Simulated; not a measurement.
# TiBO3 at 3 levels of theory: results, times and hardware

The system is a crystal of composition TiBO3. A relaxation of cell and atoms at the r²SCAN level (10 atoms, 6×6×6 k mesh) took 28 s, on 4 threads of an Arm Neoverse V1. Every run below took under five minutes.

Starting cell: 10 atoms, space group R-3c, edges of 5.666 Å, angles of 48.7°, 9.42 Å³ per atom. Relaxations of cell and atoms, computed with an electronic-structure code. Settings: a 6×6×6 k mesh.

| Method | Basis | Relaxed volume (Å³/atom) | Gap (eV) | Net moment (μB) | Wall time | Hardware | Notes |
| --- | --- | --- | --- | --- | --- | --- | --- |
| PBE | PAW, 420 eV | 9.54 | none | 2.00 | 2.6 min | 1 thread, Intel Xeon at 2.5 GHz (Skylake/Cascade Lake) | spin-polarised; also populations |
| PBEsol | PAW, 420 eV | 9.23 | none | 2.00 | 79 s | 1 thread, Arm Neoverse V1 | spin-polarised; also populations |
| r²SCAN | PAW (an earlier set), 500 eV | 9.28 | none | – | 28 s | 4 threads, Arm Neoverse V1 | no spin polarisation |

No ratio to PBE is drawn for r²SCAN, since the runs differ in hardware and settings.

The r²SCAN run was launched with `dft run input.yaml --threads 4 --pin off --max-ram 10240MiB --backend cpu --events-out ev --progress --plain --runs-dir out`.

Times are wall-clock times, each measured once on a host shared with other jobs, which makes it rough. The times of the program are those of a development build of December 2026. With spin, its times can include a search for a lower state. Results belong to these settings; their convergence is not shown here.
